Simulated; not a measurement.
# How long does MP2 take for AlGeH3Cl?

AlGeH3Cl has 6 atoms, and is taken here as neutral and with spin multiplicity 2. A run at the MP2/def2-TZVP level (140 basis functions) finished in 5.1 s, on 1 thread of an Arm Neoverse V1.

Neighbour distances: Al–Ge 2.39 Å, Al–Cl 2.11 Å, Ge–H 1.53 Å, Al–H 1.58 Å. Single points, run with an electronic-structure code. Settings: def2-TZVP (140 functions); unrestricted. Each run used 1 thread of an Arm Neoverse V1.
- PBE: 5.7 s; energy −2780.84408 hartree
- HF: 4.8 s; energy −2778.60344 hartree
- B3LYP: 8.1 s; energy −2781.57909 hartree
- MP2 (19 frozen orbitals): 5.1 s; energy −2779.09197 hartree, correlation energy −0.48849 hartree

No ratio to PBE is drawn for B3LYP or MP2, because of searches for a lower state.

The MP2 run was launched with `dft run input.yaml --threads 1 --pin off --max-ram 3480MiB --events-out events.jsonl --progress --plain --runs-dir runs`.

Each time is the wall time of a single run on a host shared with other jobs, which makes it rough. The times of the program are those of a development build of December 2026. Unless noted, its times include a search for a lower state from other starts. Results belong to these settings; their convergence is not shown here.
